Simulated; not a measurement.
# The cost of calculations on SiPO

SiPO has 3 atoms, and is taken here as neutral and with spin multiplicity 2. A run at the CCSD(T)/def2-QZVPP level (197 basis functions) took 33 s, on 4 threads of an Arm Neoverse V2. Every run below took under a minute.

Neighbour distances: Si–P 2.06 Å, Si–O 1.51 Å. Single points, run with an electronic-structure code. Settings: unrestricted.

| Method | Basis | Energy (hartree) | Correlation energy (hartree) | Wall time | Hardware | Notes |
| --- | --- | --- | --- | --- | --- | --- |
| LDA | cc-pVDZ (50 functions) | −703.06500 | – | 1.4 s | 1 thread, Arm Neoverse V1 |  |
| PBE | cc-pVDZ (50 functions) | −705.63853 | – | 2.1 s | 1 thread, Arm Neoverse V1 |  |
| r²SCAN | cc-pVDZ (50 functions) | −705.92674 | – | 5.5 s | 1 thread, Arm Neoverse V1 |  |
| HF | cc-pVDZ (50 functions) | −704.47760 | – | 1.6 s | 1 thread, Arm Neoverse V1 |  |
| B3LYP | cc-pVDZ (50 functions) | −706.04450 | – | 2.8 s | 1 thread, Arm Neoverse V1 |  |
| PBE0 | cc-pVDZ (50 functions) | −705.67977 | – | 2.2 s | 1 thread, Arm Neoverse V1 |  |
| ωB97M-V | cc-pVDZ (50 functions) | −705.95668 | – | 9.5 s | 1 thread, Arm Neoverse V1 |  |
| B2PLYP | cc-pVDZ (50 functions) | −705.69931 | – | 3.8 s | 1 thread, Arm Neoverse V1 | 11 frozen orbitals |
| MP2 | cc-pVDZ (50 functions) | −704.84482 | −0.36729 | 2.6 s | 1 thread, Arm Neoverse V1 | 11 frozen orbitals; density fitting; also forces |
| RPA@PBE | cc-pVDZ (50 functions) | −705.02959 | −0.59109 | 2.6 s | 1 thread, Arm Neoverse V1 | 11 frozen orbitals |
| CCSD | cc-pVDZ (50 functions) | −704.87501 | −0.39741 | 16 s | 1 thread, Arm Neoverse V1 | no frozen orbitals |
| CCSD(T) | cc-pVDZ (50 functions) | −704.87828 | −0.40068 | 7.5 s | 1 thread, Arm Neoverse V1 | 11 frozen orbitals |
| CCSD(T) | def2-QZVPP (197 functions) | −705.09267 | −0.53300 | 33 s | 4 threads, Arm Neoverse V2 | 11 frozen orbitals |
| CCSDT(Q) | cc-pVDZ (50 functions) | −704.88238 | −0.40478 | 56 s | 1 thread, Arm Neoverse V1 | 11 frozen orbitals |

No ratio to PBE/cc-pVDZ is drawn for the higher levels, because of different hardware or settings or searches for a lower state. CCSDT(Q)/cc-pVDZ lies 4.10 millihartree below CCSD(T)/cc-pVDZ.

The CCSD(T)/def2-QZVPP run was launched with `dft run in.yaml --threads 4 --pin off --events-out ev --progress --plain --max-ram 9574MiB`.

Times are wall-clock times, each measured once on a host shared with other jobs, which makes it rough. The program was a development build of December 2026, and later builds may differ in speed. Unless noted, its times include a search for a lower state from other starts. The results hold for the settings shown, and need not be converged.
